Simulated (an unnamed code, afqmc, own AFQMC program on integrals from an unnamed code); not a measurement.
What PBE and CCSD(T) cost for CH5B

CH5B has 7 atoms, and is taken here as neutral and with spin multiplicity 3, which need not be its ground state. A run at the CCSD(T)/def2-QZVPP level (264 basis functions) needed 6.5 s in the unnamed code, on one NVIDIA H100 GPU and 1 thread of an AMD EPYC 7R13 (Zen 3).

Neighbour distances: C–H 1.08 Å, B–H 1.19 Å. No bond of normal length joins BH3 and CH2, which come within 1.40 Å. The geometry need not be a minimum. Single points, computed with the unnamed code.

Method          Basis                       Energy (hartree)  Correlation energy (hartree)  Wall time  Hardware                                           Notes
PBE             cc-pVDZ (53 functions)      −65.61182         –                             4.1 s      1 thread, Arm Neoverse V1                          unrestricted
r²SCAN          cc-pVDZ (53 functions)      −65.68475         –                             3.6 s      1 thread, AMD EPYC 7R13 (Zen 3)                    unrestricted
HF              cc-pVDZ (53 functions)      −65.26762         –                             0.30 s     1 thread, Arm Neoverse V1                          unrestricted
B3LYP           cc-pVDZ (53 functions)      −65.73929         –                             1.4 s      1 thread, Arm Neoverse V1                          unrestricted
CAM-B3LYP       cc-pVDZ (53 functions)      −65.67812         –                             1.5 s      1 thread, Arm Neoverse V1                          unrestricted
HSE06           cc-pVDZ (53 functions)      −65.63057         –                             1.7 s      1 thread, Arm Neoverse V1                          unrestricted
B2PLYP          cc-pVDZ (53 functions)      −65.63926         –                             1.7 s      1 thread, Arm Neoverse V1                          2 frozen orbitals; unrestricted
MP2             cc-pVDZ (53 functions)      −65.48873         −0.21007                      0.93 s     1 thread, Arm Neoverse V1                          2 frozen orbitals; restricted open-shell; scalar-relativistic; also forces
RPA@PBE         cc-pVDZ (53 functions)      −65.66132         −0.40950                      6.5 s      1 thread, Arm Neoverse V1                          2 frozen orbitals; unrestricted
SC-NEVPT2(4,4)  cc-pVDZ (53 functions)      −65.46861         –                             2.0 s      1 thread, Arm Neoverse V1                          frozen core; restricted open-shell
CCSD(T)         cc-pVDZ (53 functions)      −65.51631         −0.24869                      7.5 s      1 thread, Arm Neoverse V1                          2 frozen orbitals; unrestricted; also forces
CCSD(T)         def2-QZVPP (264 functions)  −65.60379         −0.31013                      6.5 s      1 × NVIDIA H100 + 1 thread, AMD EPYC 7R13 (Zen 3)  2 frozen orbitals; unrestricted
CCSDT(Q)        cc-pVDZ (53 functions)      −65.51742         −0.24980                      80 s       1 thread, Arm Neoverse V1                          2 frozen orbitals; unrestricted

No ratio to PBE/cc-pVDZ is drawn for the higher levels, because of different hardware or settings or searches for a lower state. CCSDT(Q)/cc-pVDZ lies 1.11 millihartree below CCSD(T)/cc-pVDZ.

The geometry is the same as above. Single point, computed with afqmc (an in-house AFQMC program). Settings: cc-pVDZ (53 functions); unrestricted; 12 correlated electrons; integrals made beforehand. AFQMC/CISD (phaseless, with the CISD trial state; statistical error 0.12 millihartree) result: energy −65.51729 hartree.

The CCSD(T)/def2-QZVPP run was launched with:
    dft run in.yaml --threads 1 --pin off --events-out ev --progress --plain --max-ram 16896MiB --backend cuda --devices 0, --max-vram 18GiB

Each time is the wall time of a single run on a shared host, where other jobs can slow it. Other jobs may have used the GPU too. The times of the unnamed code are those of a development build of December 2026. Unless noted, its times include a search for a lower state from other starts. The results hold for the settings shown, and need not be converged.
